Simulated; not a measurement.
# HfB at 2 levels of theory: results, times and hardware

The system is a crystal of composition HfB. A run at the r²SCAN level (4 atoms, 12×10×6 k mesh) took 37 s, on 1 thread of an Arm Neoverse V2. Every run below took under five minutes.

Cell: 4 atoms, space group Pmma, edges of 3.063, 3.275 and 5.919 Å, angles of 90°, 14.84 Å³ per atom. Single points with forces and stress, computed with an electronic-structure code. Settings: a 12×10×6 k mesh; no spin polarisation. Each run used 1 thread of an Arm Neoverse V2.

| Method | Basis | Gap (eV) | Pressure (GPa) | Largest force (eV/Å) | Wall time | Notes |
| --- | --- | --- | --- | --- | --- | --- |
| PBE | PAW, 420 eV | none | 0.0 | 0.001 | 94 s | also bands on a path, DOS, Bader charges, populations and fields on a grid |
| r²SCAN | PAW, 500 eV | none | −1.4 | 0.211 | 37 s |  |

No cost ratio is given, since the runs differ in settings.

The r²SCAN run was launched with `dft run input.yaml --threads 1 --pin off --max-ram 2560MiB --backend cpu --events-out ev --progress --plain --runs-dir out`.

Times are wall-clock times, each measured once on a shared host, where other jobs can slow it. The program was a development build of December 2026, and later builds may differ in speed. Results belong to these settings; their convergence is not shown here.
